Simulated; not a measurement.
CH4Al2Si: results and run times by method

CH4Al2Si (SMILES [AlH2][C]1=[Si+][AlH2-]1) has 8 atoms, and is taken here as neutral and with spin multiplicity 1. A geometry optimisation at the PBE0-D4/def2-TZVP level (166 basis functions) needed 2.2 min, on 2 threads of an Arm Neoverse V1. Every run below took under five minutes.

Neighbour distances: Al–Si 2.52 Å, Si–C 1.78 Å, Al–C 1.94 to 2.01 Å, Al–H 1.56 Å. Single points, computed with an electronic-structure code. Hardware for each run: 1 thread of an Intel Xeon 6975P-C (Granite Rapids).

Method     Basis                    Energy (hartree)  HOMO–LUMO gap (eV)  Wall time  Notes
r²SCAN-D4  def2-SVP (88 functions)  −814.38050        1.93                1.4 s      no search from other starts
HF         STO-3G (36 functions)    −803.20790        –                   0.16 s

No cost ratio is given, since the runs differ in settings.

Neighbour distances at the start: Al–Si 2.86 Å, Si–C 1.72 Å, Al–C 1.93 to 1.95 Å, Al–H 1.60 to 1.61 Å. Geometry optimisation, computed with an electronic-structure code. Settings: def2-TZVP (166 functions). PBE0-D4 took 2.2 min on 2 threads of an Arm Neoverse V1. Result: energy −814.43243 hartree, dipole 1.20 D.

The PBE0-D4/def2-TZVP run was launched with:
    dft run in.yaml --threads 2 --pin off --events-out ev --progress --plain --max-ram 4352MiB

Times are wall-clock times, each measured once on a shared host, where other jobs can slow it. The times of the program are those of a development build of December 2026. Unless noted, its times include a search for a lower state from other starts. The results hold for the settings shown, and need not be converged.
